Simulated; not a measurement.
Timings for CHClMgTe: HF and r²SCAN

CHClMgTe has 5 atoms, and is taken here as neutral and with spin multiplicity 1. A run at the r²SCAN-D4/def2-SVP level (81 basis functions) needed 1.3 s, on 2 threads of an Intel Xeon at 2.7 GHz. Every run below took under ten seconds.

Neighbour distances include: C–Te 1.96 Å, Mg–Cl 2.32 Å, C–Cl 1.88 Å, Mg–C 2.08 Å. Single points, run with an electronic-structure code. Each run used 2 threads of an Intel Xeon at 2.7 GHz.

Method     Basis                    Energy (hartree)  Wall time  Notes
r²SCAN-D4  def2-SVP (81 functions)  −966.71316        1.3 s      no search from other starts; core potential
HF         STO-3G (51 functions)    −7236.75743       0.61 s

No cost ratio is given, since the runs differ in settings.

The r²SCAN-D4/def2-SVP run was launched with:
    dft run input.yaml --threads 2 --pin off --max-ram 4350MiB --events-out events.jsonl --progress --plain --runs-dir runs

Each time is the wall time of a single run on a host shared with other jobs, which makes it rough. The program was a development build of December 2026, and later builds may differ in speed. Unless noted, its times include a search for a lower state from other starts. The results hold for the settings shown, and need not be converged.
